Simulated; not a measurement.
CH6GeOS at 2 levels of theory: results, times and hardware

CH6GeOS (SMILES S.[H][Ge-]=[O+]C) has 10 atoms, and is taken here as neutral and with spin multiplicity 1. A run at the r²SCAN-D4/def2-SVP level (108 basis functions) needed 2.3 s, on 2 threads of an Arm Neoverse V1. Every run below took under ten seconds.

Neighbour distances include: Ge–O 1.77 Å, C–O 1.40 Å, Ge–H 1.74 Å, S–H 1.33 Å. No bond of normal length joins CH4GeO and H2S, which come within 2.57 Å. Single points, run with an electronic-structure code. Each run used 2 threads of an Arm Neoverse V1.

Method     Basis                     Energy (hartree)  Wall time  Notes
r²SCAN-D4  def2-SVP (108 functions)  −2591.53985       2.3 s      no search from other starts
HF         STO-3G (43 functions)     −2559.59058       0.22 s

No ratio is drawn from the two times, since the runs differ in settings.

The r²SCAN-D4/def2-SVP run was launched with:
    dft run input.yaml --threads 2 --pin off --max-ram 4350MiB --events-out events.jsonl --progress --plain --runs-dir runs

Each time is the wall time of a single run on a host shared with other jobs, which makes it rough. The program was a development build of December 2026, and later builds may differ in speed. Unless noted, its times include a search for a lower state from other starts. Results belong to these settings; their convergence is not shown here.
